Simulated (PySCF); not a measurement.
# Timings for GdNH6: BP86 and B3LYP

GdNH6 has 8 atoms, and is taken here as neutral and with spin multiplicity 1. A run at the B3LYP level (77 basis functions) needed 3.7 s in PySCF, on 2 threads of an Arm Neoverse V1, building on an earlier run. Every run below took under ten seconds.

Neighbour distances: Gd–N 2.52 Å, Gd–H 2.06 Å, N–H 1.02 Å. Single points with forces, computed with PySCF 2.14.0. Settings: Gd lcecp-1-SVP with ECP53, H def2-SVP, N def2-SVP (77 functions); density fitting; 7 f electrons in the core, outside the multiplicity; started from an earlier run. Hardware for each run: 2 threads of an Arm Neoverse V1.
- BP86: 4.0 s; energy −94.23660 hartree, HOMO–LUMO gap 3.59 eV, dipole 5.66 D
- B3LYP: 3.7 s; energy −94.19818 hartree, HOMO–LUMO gap 5.26 eV, dipole 5.70 D

No cost ratio is given, because of a start from an earlier run.

The B3LYP run was launched with `OMP_NUM_THREADS=2 python run.py`.

Times are wall-clock times, each measured once on a host shared with other jobs, which makes it rough. Results belong to these settings; their convergence is not shown here.
